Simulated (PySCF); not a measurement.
Timings for C6H9AlN2: PBE0 and B3LYP

C6H9AlN2 (SMILES C=Nc1ccc[n+]([AlH3-])c1) has 18 atoms, and is taken here as neutral and with spin multiplicity 1. A TDDFT calculation at the B3LYP/def2-SVPD level (256 basis functions) needed 94 s in PySCF, on 1 thread of an Arm Neoverse N1.

Neighbour distances include: Al–N 2.00 Å, C–N 1.25 to 1.37 Å, C–C 1.38 to 1.40 Å, Al–H 1.57 to 1.58 Å. NMR calculation with field gradients and fields on a grid, computed with PySCF 2.14.0 (with in-house routines). Settings: pcSseg-1 (205 functions); density fitting. PBE0 took 84 s on 1 thread of an Arm Neoverse N1. Result: mean C shielding 42.6 ppm, mean H shielding 24.88 ppm, HOMO–LUMO gap 5.06 eV.

Another geometry was used too. Neighbour distances include: Al–N 2.06 Å, C–N 1.27 to 1.39 Å, C–C 1.39 to 1.40 Å, Al–H 1.61 Å. TDDFT calculation with polarisability, run with PySCF 2.14.0 (with in-house routines). Settings: def2-SVPD (256 functions); density fitting; continuum solvent, dichloromethane. B3LYP (6 singlets) took 94 s on 1 thread of an Arm Neoverse N1. Result: lowest singlet excitation 4.29 eV, HOMO–LUMO gap 5.15 eV.

Times are wall-clock times, each measured once on a shared host, where other jobs can slow it. Results belong to these settings; their convergence is not shown here.
